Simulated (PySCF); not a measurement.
# What revPBE and CAM-B3LYP cost for C6H9Cl3GdN3

C6H9Cl3GdN3 has 22 atoms, and is taken here as neutral and with spin multiplicity 1. A run at the CAM-B3LYP level (258 basis functions) took 49 s in PySCF, on 4 threads of an Arm Neoverse V2, building on an earlier run.

Neighbour distances include: Gd–Cl 2.57 Å, Gd–N 2.61 Å, C–N 1.17 Å, C–C 1.45 Å. Single points with forces, run with PySCF 2.14.0. Settings: Gd lcecp-1-SVP with ECP53, Cl def2-SVP, N def2-SVP, C def2-SVP, H def2-SVP (258 functions); density fitting; 7 f electrons in the core, outside the multiplicity; started from an earlier run. Each one ran with 4 threads of an Arm Neoverse V2.
- revPBE: 26 s; energy −1814.05881 hartree, HOMO–LUMO gap 4.04 eV, dipole 13.57 D
- r²SCAN: 45 s; energy −1814.08508 hartree, HOMO–LUMO gap 4.55 eV, dipole 14.02 D
- CAM-B3LYP: 49 s; energy −1814.18515 hartree, HOMO–LUMO gap 8.76 eV, dipole 14.22 D
- TPSSh: 54 s; energy −1814.46594 hartree, HOMO–LUMO gap 5.19 eV, dipole 13.94 D

No ratio to revPBE is drawn for r²SCAN, CAM-B3LYP or TPSSh, because of a start from an earlier run.

The CAM-B3LYP run was launched with `OMP_NUM_THREADS=4 python run.py`.

Each time is the wall time of a single run on a shared host, where other jobs can slow it. Results belong to these settings; their convergence is not shown here.
